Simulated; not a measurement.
# How long does CCSD(T) take for C4H9AlClN?

C4H9AlClN (SMILES CC#[N+][Al-]([CH3])([CH3])[Cl]) has 16 atoms, and is taken here as neutral and with spin multiplicity 1. A run at the CCSD(T)/def2-SVP level (151 basis functions) finished in 33 s, on 4 threads of an Arm Neoverse V1. Every run below took under a minute.

Neighbour distances include: Al–Cl 2.16 Å, Al–N 2.03 Å, Al–C 1.96 Å, C–N 1.14 Å. Single points, computed with an electronic-structure code. Each one ran with 4 threads of an Arm Neoverse V1.

| Method | Basis | Energy (hartree) | Correlation energy (hartree) | HOMO–LUMO gap (eV) | Dipole (D) | Wall time | Notes |
| --- | --- | --- | --- | --- | --- | --- | --- |
| LDA | def2-TZVPP (365 functions) | −910.94023 | – | 3.52 | – | 2.8 s |  |
| revPBE-D4 | def2-TZVPP (365 functions) | −915.26112 | – | 3.63 | – | 4.5 s |  |
| B97M-V | def2-TZVPP (365 functions) | −915.25465 | – | 4.25 | – | 21 s |  |
| r²SCAN-D4 | def2-TZVPP (365 functions) | −915.25021 | – | 4.08 | 8.71 | 11 s | also forces |
| BHLYP-D4 | def2-TZVPP (365 functions) | −915.31835 | – | 8.22 | – | 8.5 s |  |
| HSE06-D4 | def2-TZVPP (365 functions) | −914.88552 | – | 5.12 | – | 9.0 s |  |
| PBE0-D4 | def2-TZVPP (365 functions) | −914.91266 | – | 5.90 | – | 8.5 s |  |
| B2PLYP | def2-TZVPP (365 functions) | −914.99867 | – | – | – | 15 s | 15 frozen orbitals |
| MP2 | def2-TZVPP (365 functions) | −913.94131 | −1.14406 | – | – | 11 s | 15 frozen orbitals |
| RPA@PBE | def2-TZVPP (365 functions) | −914.61893 | −1.89377 | – | – | 17 s | 15 frozen orbitals |
| CCSD(T) | def2-SVP (151 functions) | −913.32928 | −1.01253 | – | – | 33 s | 15 frozen orbitals |

With matching settings and hardware, B2PLYP/def2-TZVPP took about 5.3 times as long as LDA/def2-TZVPP, MP2/def2-TZVPP about 3.7 times and RPA@PBE/def2-TZVPP about 6.1 times. No ratio to LDA/def2-TZVPP is drawn for r²SCAN-D4/def2-TZVPP or CCSD(T)/def2-SVP, since the runs differ in settings.

The CCSD(T)/def2-SVP run was launched with `dft run in.yaml --threads 4 --pin off --events-out ev --progress --plain --max-ram 11315MiB`.

Each time is the wall time of a single run on a shared host, where other jobs can slow it. The program was a development build of December 2026, and later builds may differ in speed. Unless noted, its times include a search for a lower state from other starts. The results hold for the settings shown, and need not be converged.
